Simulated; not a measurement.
# The cost of calculations on TiI2Cl2

TiI2Cl2 has 5 atoms, and is taken here with a charge of −1 and with spin multiplicity 2. A run at the PBE0/def2-TZVPD level (258 basis functions) took 24 s, on 2 threads of an Arm Neoverse V1. Every run below took under five minutes.

Neighbour distances: Ti–I 2.53 Å, Ti–Cl 2.16 Å. Single point, run with an electronic-structure code. Settings: STO-3G (90 functions); restricted open-shell. r²SCANh-D4 took 2.6 min on 4 threads of an Intel Xeon Platinum 8259CL (Cascade Lake). Result: energy −15457.54543 hartree.

Another geometry was used too. Neighbour distances: Ti–I 2.53 Å, Ti–Cl 2.15 Å. Single point, run with an electronic-structure code. Settings: def2-TZVPD (258 functions); unrestricted; no search from other starts; core potential. PBE0 took 24 s on 2 threads of an Arm Neoverse V1. Result: energy −2365.19061 hartree.

The PBE0/def2-TZVPD run was launched with `dft run input.yaml --threads 2 --pin off --max-ram 5220MiB --events-out events.jsonl --progress --plain --runs-dir runs`.

Times are wall-clock times, each measured once on a shared host, where other jobs can slow it. The times of the program are those of a development build of December 2026. Unless noted, its times include a search for a lower state from other starts. The results hold for the settings shown, and need not be converged.
